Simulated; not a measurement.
The cost of calculations on TiH2SeOClF

TiH2SeOClF (SMILES [OH][Ti]([F])([Cl])[SeH]) has 7 atoms, and is taken here as neutral and with spin multiplicity 1. A run at the CCSD(T)/def2-TZVPP level (244 basis functions) took 18 s, on one NVIDIA H100 GPU and 2 threads of an AMD EPYC 7R13 (Zen 3). Every run below took under five minutes.

Neighbour distances include: Ti–Se 2.41 Å, Ti–Cl 2.20 Å, Ti–F 1.75 Å, Ti–O 1.75 Å. Single points, run with an electronic-structure code.

Method     Basis                       Energy (hartree)  Correlation energy (hartree)  HOMO–LUMO gap (eV)  Dipole (D)  Wall time  Hardware                                            Notes
PBE-D4     def2-TZVPP (244 functions)  −3886.91990       –                             2.74                2.20        4.6 s      2 threads, AMD EPYC 7R13 (Zen 3)                    also forces
r²SCAN-D4  def2-TZVPP (244 functions)  −3887.70703       –                             3.06                2.22        11 s       2 threads, AMD EPYC 7R13 (Zen 3)                    also forces
B3LYP-D4   def2-TZVPP (244 functions)  −3887.91668       –                             4.26                2.18        12 s       2 threads, AMD EPYC 7R13 (Zen 3)                    also forces
PBE0-D4    def2-TZVPP (244 functions)  −3887.02522       –                             4.73                –           7.5 s      2 threads, AMD EPYC 7R13 (Zen 3)
ωB97M-V    def2-TZVPP (244 functions)  −3887.56176       –                             8.92                2.26        24 s       2 threads, AMD EPYC 7R13 (Zen 3)                    also forces
B2PLYP     def2-TZVPP (244 functions)  −3887.06927       –                             –                   –           13 s       2 threads, AMD EPYC 7R13 (Zen 3)                    21 frozen orbitals
MP2        def2-QZVPP (426 functions)  −3885.41505       −1.79729                      –                   –           15 s       1 × NVIDIA H100 + 2 threads, AMD EPYC 7R13 (Zen 3)  21 frozen orbitals
CCSD(T)    def2-TZVPP (244 functions)  −3885.00892       −1.47447                      –                   –           18 s       1 × NVIDIA H100 + 2 threads, AMD EPYC 7R13 (Zen 3)  21 frozen orbitals

With matching settings and hardware, r²SCAN-D4/def2-TZVPP took about 2.3 times as long as PBE-D4/def2-TZVPP, and ωB97M-V/def2-TZVPP about 5.3 times. No ratio to PBE-D4/def2-TZVPP is drawn for some of the others, since the runs differ in hardware or settings.

Neighbour distances at the start include: Ti–Se 2.39 Å, Ti–Cl 2.13 Å, Ti–F 1.71 Å, Ti–O 1.67 Å. Geometry optimisation, run with an electronic-structure code. Settings: def2-TZVP (204 functions). PBE0-D4 took 60 s on one NVIDIA H100 GPU and 2 threads of an AMD EPYC 7R13 (Zen 3). Result: energy −3887.01962 hartree, dipole 2.22 D.

The CCSD(T)/def2-TZVPP run was launched with:
    dft run in.yaml --threads 2 --pin off --events-out ev --progress --plain --max-ram 32768MiB --backend cuda --devices 0, --max-vram 18GiB

Times are wall-clock times, each measured once on a host shared with other jobs, which makes it rough. Other jobs may have used the GPU too. The program was a development build of December 2026, and later builds may differ in speed. Unless noted, its times include a search for a lower state from other starts. Results belong to these settings; their convergence is not shown here.
